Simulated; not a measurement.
# C5H5BBrN: results and run times by method

C5H5BBrN (SMILES Bc1cnccc1Br) has 13 atoms, and is taken here as neutral and with spin multiplicity 1. A run at the CCSD(T)/def2-SVP level (155 basis functions) needed 2.9 min, on 2 threads of an Intel Xeon at 2.5 GHz (Skylake/Cascade Lake). Every run below took under five minutes.

Neighbour distances include: C–Br 1.90 Å, C–N 1.34 Å, C–C 1.40 to 1.43 Å, B–C 1.54 Å. Single points, computed with an electronic-structure code. Hardware for each run: 2 threads of an Intel Xeon at 2.5 GHz (Skylake/Cascade Lake).

| Method | Basis | Energy (hartree) | Correlation energy (hartree) | Wall time | Notes |
| --- | --- | --- | --- | --- | --- |
| MP2 | def2-TZVPP (335 functions) | −2845.22057 | −1.34987 | 62 s | 16 frozen orbitals |
| CCSD(T) | def2-SVP (155 functions) | −2844.45687 | −1.20048 | 2.9 min | 16 frozen orbitals |

No ratio is drawn from the two times, since the runs differ in settings.

Another geometry was used too. Neighbour distances include: C–Br 1.91 Å, C–N 1.32 Å, C–C 1.39 to 1.41 Å, B–C 1.55 Å. Single point, computed with an electronic-structure code. Settings: def2-SVP (155 functions); no search from other starts. r²SCAN-D4 took 7.5 s on 2 threads of an Intel Xeon at 2.5 GHz (Skylake/Cascade Lake). Result: energy −2846.58948 hartree, HOMO–LUMO gap 3.22 eV.

The CCSD(T)/def2-SVP run was launched with `dft run input.yaml --threads 2 --pin off --max-ram 5220MiB --events-out events.jsonl --progress --plain --runs-dir runs`.

Times are wall-clock times, each measured once on a shared host, where other jobs can slow it. The program was a development build of December 2026, and later builds may differ in speed. Unless noted, its times include a search for a lower state from other starts. Results belong to these settings; their convergence is not shown here.
